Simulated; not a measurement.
# The cost of calculations on CH4NOS

CH4NOS (SMILES NC(O)[S-]) has 8 atoms, and is taken here with a charge of −1 and with spin multiplicity 3, which need not be its ground state. A run at the PBE0/def2-TZVPD level (196 basis functions) finished in 71 s, on 2 threads of an Arm Neoverse V1.

Neighbour distances include: C–S 1.82 Å, C–O 1.42 Å, C–N 1.46 Å, O–H 0.97 Å. Single point, run with an electronic-structure code. Settings: def2-TZVPD (196 functions); unrestricted. PBE0 took 71 s on 2 threads of an Arm Neoverse V1. Result: energy −568.34755 hartree.

Another geometry was used too. Neighbour distances include: C–S 1.79 Å, C–O 1.41 Å, C–N 1.47 Å, O–H 0.97 Å. Single point, computed with an electronic-structure code. Settings: def2-SVPD (122 functions); unrestricted; no search from other starts. r²SCAN-D4 took 6.9 s on 2 threads of an Arm Neoverse V1. Result: energy −568.22732 hartree.

The PBE0/def2-TZVPD run was launched with `dft run input.yaml --threads 2 --pin off --max-ram 4350MiB --events-out events.jsonl --progress --plain --runs-dir runs`.

Times are wall-clock times, each measured once on a shared host, where other jobs can slow it. The program was a development build of December 2026, and later builds may differ in speed. Unless noted, its times include a search for a lower state from other starts. The results hold for the settings shown, and need not be converged.
